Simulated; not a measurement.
C4H12Al4Te4 at 7 levels of theory: results, times and hardware

C4H12Al4Te4 has 24 atoms, and is taken here as neutral and with spin multiplicity 1. A run at the RPA@PBE/def2-SVP level (292 basis functions) needed 31 s, on 4 threads of an Arm Neoverse V2, building on an earlier run. Every run below took under a minute.

Neighbour distances: Al–Te 2.70 Å, Al–C 1.96 Å, C–H 1.11 Å. Single points, computed with an electronic-structure code. Settings: no search from other starts. Each run used 4 threads of an Arm Neoverse V2.

Method     Basis                     Energy (hartree)  Correlation energy (hartree)  HOMO–LUMO gap (eV)  Wall time  Notes
PBE-D4     def2-SVP (292 functions)  −2200.73171       –                             4.22                11 s       core potential; started from an earlier run
r²SCAN-D4  def2-SVP (292 functions)  −2201.73327       –                             4.71                23 s       core potential; started from an earlier run; also forces
HF         STO-3G (176 functions)    −27301.88680      –                             11.89               7.0 s
HSE06      def2-SVP (292 functions)  −2200.85971       –                             –                   17 s       core potential; also forces
PBE0-D4    def2-SVP (292 functions)  −2200.94593       –                             5.89                17 s       core potential; started from an earlier run
MP2        def2-SVP (292 functions)  −2195.45959       −1.32500                      –                   23 s       40 frozen orbitals; core potential; started from an earlier run
RPA@PBE    def2-SVP (292 functions)  −2196.19992       −2.17174                      –                   31 s       40 frozen orbitals; core potential; started from an earlier run

No ratio to PBE-D4/def2-SVP is drawn for the higher levels, because of different settings or a start from an earlier run.

The RPA@PBE/def2-SVP run was launched with:
    dft run in.yaml --threads 4 --pin off --events-out ev --progress --plain --max-ram 6963MiB

Each time is the wall time of a single run on a shared host, where other jobs can slow it. The program was a development build of December 2026, and later builds may differ in speed. Results belong to these settings; their convergence is not shown here.
